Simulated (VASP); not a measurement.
# What PBEsol and r²SCAN cost for PbO

The system is a periodic cell of composition PbO. A run at the r²SCAN level (32 atoms, 3×3×3 k mesh) took 4.3 min in VASP, on one NVIDIA H100 GPU and 4 MPI ranks on an AMD EPYC 7R13 (Zen 3). Every run below took under five minutes.

Cell: 32 atoms, space group P4/nmm, edges of 7.980, 7.980 and 10.020 Å, angles of 90°, 19.94 Å³ per atom. Single points with forces, stress and field gradients, run with VASP 6.6.1. Settings: a 3×3×3 k mesh; no spin polarisation. Each one ran with one NVIDIA H100 GPU and 4 MPI ranks on an AMD EPYC 7R13 (Zen 3).
- PBEsol (plane waves to 520 eV with PAW (O, Pb_d)): 2.3 min; gap 1.10 eV, pressure −0.8 GPa, largest force 0.289 eV/Å
- r²SCAN (plane waves to 580 eV with PAW (O, Pb_d)): 4.3 min; gap 1.46 eV, pressure 0.1 GPa, largest force 0.291 eV/Å

No ratio is drawn from the two times, since the runs differ in settings. The time of r²SCAN includes a first step with PBE, which took 2.0 min. A busy host probably lengthened the runs of PBEsol and r²SCAN.

Each step of the r²SCAN run was launched with `mpirun -np 4 vasp_std > vasp.out`.

Each time is the wall time of a single run on a host shared with other jobs, which makes it rough. Other jobs may have used the GPU too. Gaps are read on the k mesh, which can miss the band edges. The results hold for the settings shown, and need not be converged.
